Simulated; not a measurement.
# How long does r²SCAN take for TeSe?

The system is a crystal of composition TeSe. A relaxation of cell and atoms at the r²SCAN+rVV10 level (4 atoms, 6×6×6 k mesh) needed 2.4 min, on 2 threads of an AMD EPYC 7R13 (Zen 3). Every run below took under five minutes.

Starting cell: 4 atoms, space group Cmcm, edges of 6.263, 6.263 and 3.978 Å, angles of 90°, 90° and 139.3°, 25.44 Å³ per atom. Relaxation of cell and atoms, computed with an electronic-structure code. Settings: plane waves to 500 eV with PAW; a 6×6×6 k mesh; no spin polarisation. r²SCAN+rVV10 took 2.4 min on 2 threads of an AMD EPYC 7R13 (Zen 3). Result: relaxed volume 26.25 Å³/atom, no gap.

Starting cell: 4 atoms, space group Cmcm, edges of 6.563, 6.563 and 4.783 Å, angles of 90°, 90° and 141.5°, 32.08 Å³ per atom. Relaxation of cell and atoms, run with an electronic-structure code. Further output: fields on a grid. Settings: plane waves to 420 eV with PAW; a 6×6×4 k mesh; no spin polarisation. PBEsol took 39 s on 2 threads of an AMD EPYC 7R13 (Zen 3). Result: relaxed volume 25.44 Å³/atom, no gap.

The r²SCAN+rVV10 run was launched with `dft run input.yaml --threads 2 --pin off --max-ram 20275MiB --backend cpu --events-out ev --progress --plain --runs-dir out`.

Each time is the wall time of a single run on a host shared with other jobs, which makes it rough. The times of the program are those of a development build of December 2026. Results belong to these settings; their convergence is not shown here.
